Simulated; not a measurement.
Ir4 at 9 levels of theory: results, times and hardware

Ir4 has 4 atoms, and is taken here as neutral and with spin multiplicity 1. A run at the MP2/def2-TZVP level (160 basis functions) finished in 27 s, on 4 threads of an Arm Neoverse V1, building on an earlier run.

Neighbour distances: Ir–Ir 2.38 to 2.42 Å. Single points, computed with an electronic-structure code. Settings: def2-TZVP (160 functions); no search from other starts; core potential; started from an earlier run. Hardware for each run: 4 threads of an Arm Neoverse V1.

Method     Energy (hartree)  Correlation energy (hartree)  HOMO–LUMO gap (eV)  Dipole (D)  Wall time  Notes
LDA        −416.80764        –                             –                   –           4.4 s
PBE-D4     −417.56758        –                             –                   1.18        9.0 s      also forces
r²SCAN-D4  −417.51686        –                             0.01                –           8.0 s
HF         −413.53492        –                             6.89                –           10 s
B3LYP-D4   −417.44024        –                             1.24                –           13 s
HSE06-D4   −417.24125        –                             0.85                –           12 s
PBE0-D4    −417.23771        –                             1.60                –           13 s
PBE-QIDH   −416.57449        –                             –                   –           34 s       no frozen orbitals
MP2        −415.54124        −2.00632                      –                   –           27 s       no frozen orbitals

No ratio to PBE-D4 is drawn for the higher levels, since the runs differ in settings.

The MP2 run was launched with:
    dft run in.yaml --threads 4 --pin off --events-out ev --progress --plain --max-ram 3916MiB

Times are wall-clock times, each measured once on a host shared with other jobs, which makes it rough. The program was a development build of December 2026, and later builds may differ in speed. The results hold for the settings shown, and need not be converged.
